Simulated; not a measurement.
Timings for CH3ClSi2: PBE, CCSD(T) and more

CH3ClSi2 has 7 atoms, and is taken here as neutral and with spin multiplicity 1. A run at the CCSD(T)/def2-TZVPP level (199 basis functions) finished in 27 s, on 2 threads of an Intel Xeon 6975P-C (Granite Rapids). Every run below took under a minute.

Neighbour distances: Si–Cl 2.11 Å, Si–C 1.71 to 1.84 Å, Si–H 1.48 Å, C–H 1.09 Å. Single points, run with an electronic-structure code. Settings: def2-TZVPP (199 functions). Each one ran with 2 threads of an Intel Xeon 6975P-C (Granite Rapids).

Method     Energy (hartree)  Correlation energy (hartree)  HOMO–LUMO gap (eV)  Wall time  Notes
PBE-D4     −1078.57937       –                             –                   2.1 s
r²SCAN-D4  −1079.00119       –                             –                   3.9 s
B3LYP-D4   −1079.18111       –                             –                   2.5 s
PBE0-D4    −1078.67014       –                             3.82                3.3 s
ωB97M-V    −1079.03129       –                             –                   8.5 s
CCSD(T)    −1077.63818       −0.64520                      –                   27 s       16 frozen orbitals

With matching settings and hardware, r²SCAN-D4 took about 1.9 times as long as PBE-D4, ωB97M-V about 4.0 times and CCSD(T) about 13 times.

The CCSD(T) run was launched with:
    dft run in.yaml --threads 2 --pin off --events-out ev --progress --plain --max-ram 4352MiB

Times are wall-clock times, each measured once on a shared host, where other jobs can slow it. The program was a development build of December 2026, and later builds may differ in speed. Unless noted, its times include a search for a lower state from other starts. The results hold for the settings shown, and need not be converged.
